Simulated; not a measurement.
# Timings for C2H9InOSi: PBE-QIDH and CCSD(T)

C2H9InOSi (SMILES C[CH2][InH][O][SiH3]) has 14 atoms, and is taken here as neutral and with spin multiplicity 3, which need not be its ground state. A run at the CCSD(T)/def2-mTZVPP level (170 basis functions) needed 64 s, on one NVIDIA H100 GPU and 2 threads of an AMD EPYC 7R13 (Zen 3). Every run below took under five minutes.

Neighbour distances include: In–O 2.00 Å, In–C 2.15 Å, Si–O 1.62 Å, C–C 1.52 Å. Single points, run with an electronic-structure code. Settings: core potential.

| Method | Basis | Energy (hartree) | Correlation energy (hartree) | Wall time | Hardware | Notes |
| --- | --- | --- | --- | --- | --- | --- |
| PBE-QIDH | def2-mTZVP (147 functions) | −635.64162 | – | 41 s | 2 threads, AMD EPYC 7R13 (Zen 3) | 12 frozen orbitals; unrestricted; density fitting; also forces |
| CCSD(T) | def2-mTZVPP (170 functions) | −634.73299 | −0.83053 | 64 s | 1 × NVIDIA H100 + 2 threads, AMD EPYC 7R13 (Zen 3) | 12 frozen orbitals; restricted open-shell |

No cost ratio is given, since the runs differ in hardware and settings.

The CCSD(T)/def2-mTZVPP run was launched with `dft run in.yaml --threads 2 --pin off --events-out ev --progress --plain --max-ram 32768MiB --backend cuda --devices 0, --max-vram 18GiB`.

Each time is the wall time of a single run on a shared host, where other jobs can slow it. Other jobs may have used the GPU too. The program was a development build of December 2026, and later builds may differ in speed. Unless noted, its times include a search for a lower state from other starts. Results belong to these settings; their convergence is not shown here.
